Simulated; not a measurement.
# CH4AlMg: results and run times by method

CH4AlMg has 7 atoms, and is taken here as neutral and with spin multiplicity 2. A run at the r²SCAN-D4/def2-SVP level (70 basis functions) needed 4.2 s, on 1 thread of an Arm Neoverse V1.

Neighbour distances include: Mg–Al 2.97 Å, Al–C 1.92 Å, Mg–C 2.26 Å, Al–H 1.56 to 1.60 Å. Single points, computed with an electronic-structure code. Settings: unrestricted. Each run used 1 thread of an Arm Neoverse V1.
- r²SCAN-D4 (def2-SVP, 70 functions; no search from other starts): 4.2 s; energy −482.69687 hartree
- HF (STO-3G, 27 functions): 0.23 s; energy −475.73442 hartree

No ratio is drawn from the two times, since the runs differ in settings.

The r²SCAN-D4/def2-SVP run was launched with `dft run input.yaml --threads 1 --pin off --max-ram 2610MiB --events-out events.jsonl --progress --plain --runs-dir runs`.

Times are wall-clock times, each measured once on a host shared with other jobs, which makes it rough. The program was a development build of December 2026, and later builds may differ in speed. Unless noted, its times include a search for a lower state from other starts. The results hold for the settings shown, and need not be converged.
